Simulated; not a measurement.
# C2OP at 2 levels of theory: results, times and hardware

C2OP (SMILES [C]#C[O+]=[P-]) has 4 atoms, and is taken here as neutral and with spin multiplicity 2. A run at the r²SCAN-D4/def2-SVP level (60 basis functions) needed 35 s, on 1 thread of an Arm Neoverse V2. Every run below took under a minute.

Neighbour distances: P–O 1.52 Å, C–O 1.27 Å, C–C 1.25 Å. Single points, run with an electronic-structure code. Settings: unrestricted. Each one ran with 1 thread of an Arm Neoverse V2.

| Method | Basis | Energy (hartree) | Wall time | Notes |
| --- | --- | --- | --- | --- |
| r²SCAN-D4 | def2-SVP (60 functions) | −492.19403 | 35 s | no search from other starts |
| HF | STO-3G (24 functions) | −485.30665 | 4.8 s |  |

No ratio is drawn from the two times, since the runs differ in settings. ⟨S²⟩ of the unrestricted determinant reaches 1.62, against 0.75 for a pure spin state.

The r²SCAN-D4/def2-SVP run was launched with `dft run input.yaml --threads 1 --pin off --max-ram 2610MiB --events-out events.jsonl --progress --plain --runs-dir runs`.

Each time is the wall time of a single run on a host shared with other jobs, which makes it rough. The program was a development build of December 2026, and later builds may differ in speed. Unless noted, its times include a search for a lower state from other starts. The results hold for the settings shown, and need not be converged.
